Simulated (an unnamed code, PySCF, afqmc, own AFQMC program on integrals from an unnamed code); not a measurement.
# How long does CCSDT(Q) take for TiOF2?

TiOF2 has 4 atoms, and is taken here as neutral and with spin multiplicity 1. A run at the CCSDT(Q)/def2-SVP level (73 basis functions) needed 23 s in the unnamed code, on one NVIDIA H100 GPU and 2 threads of an AMD EPYC 7R13 (Zen 3).

Neighbour distances: Ti–F 1.77 Å, Ti–O 1.85 Å. Single points, run with the unnamed code. Settings: def2-SVP (73 functions).

| Method | Energy (hartree) | Correlation energy (hartree) | Wall time | Hardware | Notes |
| --- | --- | --- | --- | --- | --- |
| PBE | −1123.72967 | – | 6.0 s | 1 thread, AMD EPYC 7R13 (Zen 3) | unrestricted |
| r²SCAN | −1124.05466 | – | 6.5 s | 1 thread, AMD EPYC 7R13 (Zen 3) | unrestricted |
| HF | −1121.96506 | – | 15 s | 1 thread, AMD EPYC 7R13 (Zen 3) | unrestricted |
| B3LYP | −1124.19563 | – | 5.5 s | 1 thread, AMD EPYC 7R13 (Zen 3) | unrestricted |
| PBE0 | −1123.70247 | – | 6.5 s | 1 thread, AMD EPYC 7R13 (Zen 3) | unrestricted |
| ωB97M-V | −1124.03896 | – | 24 s | 1 thread, AMD EPYC 7R13 (Zen 3) | unrestricted |
| B2PLYP | −1123.70001 | – | 28 s | 1 thread, AMD EPYC 7R13 (Zen 3) | 12 frozen orbitals; unrestricted |
| RPA@PBE | −1122.88538 | −1.10443 | 9.0 s | 1 thread, AMD EPYC 7R13 (Zen 3) | 12 frozen orbitals; unrestricted |
| CCSD(T) | −1122.64803 | −0.77083 | 6.5 s | 1 thread, AMD EPYC 7R13 (Zen 3) | 12 frozen orbitals |
| CCSDT(Q) | −1122.65642 | −0.77920 | 23 s | 1 × NVIDIA H100 + 2 threads, AMD EPYC 7R13 (Zen 3) | 12 frozen orbitals |

No ratio to PBE is drawn for the higher levels, because of different hardware or settings or searches for a lower state. ⟨S²⟩ of the unrestricted determinant reaches 0.91, against 0.00 for a pure spin state. CCSDT(Q) lies 8.39 millihartree below CCSD(T).

Another geometry was used too. Neighbour distances: Ti–F 1.77 Å, Ti–O 1.58 Å. Single point, run with afqmc (an in-house AFQMC program). Settings: def2-TZVP (138 functions); 24 correlated electrons; integrals made beforehand. AFQMC/HF (phaseless, with the HF trial state; statistical error 3.02 millihartree) result: energy −1123.35788 hartree.

Another geometry was used too. Neighbour distances: Ti–F 1.72 Å, Ti–O 1.60 Å. Single points, computed with PySCF 2.14.0.

| Method | Basis | Energy (hartree) | Correlation energy (hartree) | HOMO–LUMO gap (eV) | Dipole (D) | Notes |
| --- | --- | --- | --- | --- | --- | --- |
| PBE | cc-pVDZ (85 functions) | −1124.12936 | – | 3.59 | 3.77 |  |
| r²SCAN | cc-pVDZ (85 functions) | −1124.45975 | – | 4.21 | 3.96 |  |
| PBE0 | cc-pVDZ (85 functions) | −1124.11462 | – | 6.15 | 4.02 |  |
| B2PLYP | cc-pVDZ (85 functions) | −1124.20618 | – | – | – | 8 frozen orbitals |
| MP2 | 6-31G* (76 functions) | −1123.09878 | −0.88626 | – | – | 8 frozen orbitals; also forces |
| CCSD(T) | cc-pVDZ (85 functions) | −1123.25471 | −0.94624 | – | – | 8 frozen orbitals |

The starting geometry is the same as just above. Geometry optimisations, computed with the unnamed code.

| Method | Basis | Energy (hartree) | Dipole (D) | Wall time | Hardware |
| --- | --- | --- | --- | --- | --- |
| PBE-D4 | def2-SVP (73 functions) | −1123.77002 | 2.88 | 7.8 s | 1 thread, Intel Xeon Platinum 8488C (Sapphire Rapids) |
| PBE0 | def2-SVP (73 functions) | −1123.75271 | 2.23 | 16 s | 1 × NVIDIA H100 + 1 thread, AMD EPYC 7R13 (Zen 3) |
| PBE0-D4 | def2-TZVP (138 functions) | −1124.20861 | 1.35 | 24 s | 2 threads, Arm Neoverse V1 |

No ratio to PBE-D4/def2-SVP is drawn for PBE0/def2-SVP or PBE0-D4/def2-TZVP, since the runs differ in hardware and settings.

The CCSDT(Q)/def2-SVP run was launched with `dft run in.yaml --threads 2 --pin off --events-out ev --progress --plain --max-ram 24576MiB --backend cuda --devices 0, --max-vram 18GiB`.

Each time is the wall time of a single run on a shared host, where other jobs can slow it. Other jobs may have used the GPU too. The times of the unnamed code are those of a development build of December 2026. Unless noted, its times include a search for a lower state from other starts. Results belong to these settings; their convergence is not shown here.
